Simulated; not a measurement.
What PBE and CCSD(T) cost for GeH5Cl

GeH5Cl has 7 atoms, and is taken here as neutral and with spin multiplicity 1. A run at the CCSD(T)/def2-TZVPP level (160 basis functions) needed 22 s, on 2 threads of an Arm Neoverse V2. Every run below took under a minute.

Neighbour distances: Ge–Cl 2.16 Å, Ge–H 1.53 Å, H–H 0.75 Å. No bond of normal length joins GeH3Cl and H2, which come within 3.00 Å. The geometry need not be a minimum. Single points, run with an electronic-structure code. Each run used 2 threads of an Arm Neoverse V2.

Method     Basis                       Energy (hartree)  Correlation energy (hartree)  HOMO–LUMO gap (eV)  Wall time  Notes
LDA        def2-TZVPP (160 functions)  −2535.50734       –                             –                   0.70 s
PBE-D4     def2-TZVPP (160 functions)  −2539.70784       –                             –                   1.1 s
B97M-V     def2-TZVPP (160 functions)  −2539.71991       –                             –                   6.0 s
r²SCAN-D4  def2-TZVPP (160 functions)  −2540.18149       –                             –                   2.4 s
HF         STO-3G (32 functions)       −2509.25257       –                             –                   0.10 s
B3LYP-D4   def2-TZVPP (160 functions)  −2540.30208       –                             –                   1.6 s
PBE0-D4    def2-TZVPP (160 functions)  −2539.80599       –                             8.50                1.6 s
ωB97M-V    def2-TZVPP (160 functions)  −2540.06166       –                             –                   5.5 s
PBE-QIDH   def2-TZVPP (160 functions)  −2539.39627       –                             –                   2.7 s      14 frozen orbitals
MP2        def2-QZVPP (309 functions)  −2538.62276       −0.77137                      –                   8.5 s      14 frozen orbitals
RPA@PBE    def2-TZVPP (160 functions)  −2538.58324       −0.83001                      –                   2.3 s      14 frozen orbitals
CCSD(T)    def2-TZVPP (160 functions)  −2538.33585       −0.54035                      –                   22 s       14 frozen orbitals

On like hardware and at like settings, PBE-QIDH/def2-TZVPP took about 2.3 times as long as PBE-D4/def2-TZVPP, RPA@PBE/def2-TZVPP about 2.0 times and CCSD(T)/def2-TZVPP about 19 times. No ratio to PBE-D4/def2-TZVPP is drawn for MP2/def2-QZVPP, since the runs differ in settings.

The CCSD(T)/def2-TZVPP run was launched with:
    dft run in.yaml --threads 2 --pin off --events-out ev --progress --plain --max-ram 4352MiB

Times are wall-clock times, each measured once on a shared host, where other jobs can slow it. The program was a development build of December 2026, and later builds may differ in speed. Unless noted, its times include a search for a lower state from other starts. The results hold for the settings shown, and need not be converged.
